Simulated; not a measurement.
# The cost of calculations on Si2H4Se

Si2H4Se (SMILES [SiH]1=[SeH][SiH2]1) has 7 atoms, and is taken here as neutral and with spin multiplicity 1. A run at the r²SCAN-D4/def2-SVP level (88 basis functions) needed 6.7 s, on 1 thread of an Intel Xeon at 2.5 GHz (Skylake/Cascade Lake).

Neighbour distances: Si–Se 2.46 to 2.64 Å, Si–Si 2.29 Å, Se–H 1.44 Å, Si–H 1.47 to 1.50 Å. Single points, computed with an electronic-structure code. Hardware for each run: 1 thread of an Intel Xeon at 2.5 GHz (Skylake/Cascade Lake).

| Method | Basis | Energy (hartree) | Wall time | Notes |
| --- | --- | --- | --- | --- |
| r²SCAN-D4 | def2-SVP (88 functions) | −2982.37534 | 6.7 s | no search from other starts |
| HF | STO-3G (40 functions) | −2947.04253 | 1.8 s |  |

No cost ratio is given, since the runs differ in settings.

The r²SCAN-D4/def2-SVP run was launched with `dft run input.yaml --threads 1 --pin off --max-ram 2610MiB --events-out events.jsonl --progress --plain --runs-dir runs`.

Times are wall-clock times, each measured once on a host shared with other jobs, which makes it rough. The program was a development build of December 2026, and later builds may differ in speed. Unless noted, its times include a search for a lower state from other starts. The results hold for the settings shown, and need not be converged.
